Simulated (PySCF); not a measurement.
# Timings for C11H12: CAM-B3LYP and PBE0

C11H12 (SMILES C=C1CCC1c1ccccc1) has 23 atoms, and is taken here as neutral and with spin multiplicity 1. An NMR calculation at the PBE0/pcSseg-1 level (247 basis functions) took 54 s in PySCF, on 1 thread of an Arm Neoverse V1. Every run below took under a minute.

Neighbour distances: C–C 1.33 to 1.56 Å, C–H 1.09 to 1.10 Å. NMR calculations, run with PySCF 2.14.0 (with in-house routines). Settings: pcSseg-1 (247 functions); density fitting.

| Method | Mean C shielding (ppm) | Mean H shielding (ppm) | HOMO–LUMO gap (eV) | Wall time | Hardware | Notes |
| --- | --- | --- | --- | --- | --- | --- |
| CAM-B3LYP | 70.1 | 26.33 | 8.91 | 57 s | 2 threads, Intel Xeon Platinum 8259CL (Cascade Lake) |  |
| PBE0 | 74.4 | 26.16 | 6.58 | 54 s | 1 thread, Arm Neoverse V1 | continuum solvent, cyclohexane |

No ratio is drawn from the two times, since the runs differ in hardware and settings.

Times are wall-clock times, each measured once on a shared host, where other jobs can slow it. Results belong to these settings; their convergence is not shown here.
